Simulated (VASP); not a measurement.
# Ce8O15F at 2 levels of theory: results, times and hardware

The system is a supercell of composition Ce8O15F with a charge of +1 per cell. A run at the HSE06 level (24 atoms, 2×2×2 k mesh) finished in 36 min in VASP, on one NVIDIA H100 GPU and 1 MPI rank on an AMD EPYC 7R13 (Zen 3).

Cell: 24 atoms, edges of 7.647 Å, angles of 60°, 13.18 Å³ per atom. Single points with forces and stress, computed with VASP 6.6.1. Settings: plane waves to 520 eV with PAW (Ce, F, O); a 2×2×2 k mesh; no spin polarisation. Each one ran with one NVIDIA H100 GPU and 1 MPI rank on an AMD EPYC 7R13 (Zen 3).
- PBEsol: 2.1 min; largest force 0.004 eV/Å
- HSE06 (PRECFOCK = Fast): 36 min; largest force 0.191 eV/Å

No cost ratio is given, since the runs differ in settings. The time of HSE06 includes a first step with PBE, which took 2.0 min.

Each step of the HSE06 run was launched with `mpirun -np 1 vasp_std > vasp.out`.

Each time is the wall time of a single run on a shared host, where other jobs can slow it. Other jobs may have used the GPU too. Results belong to these settings; their convergence is not shown here.
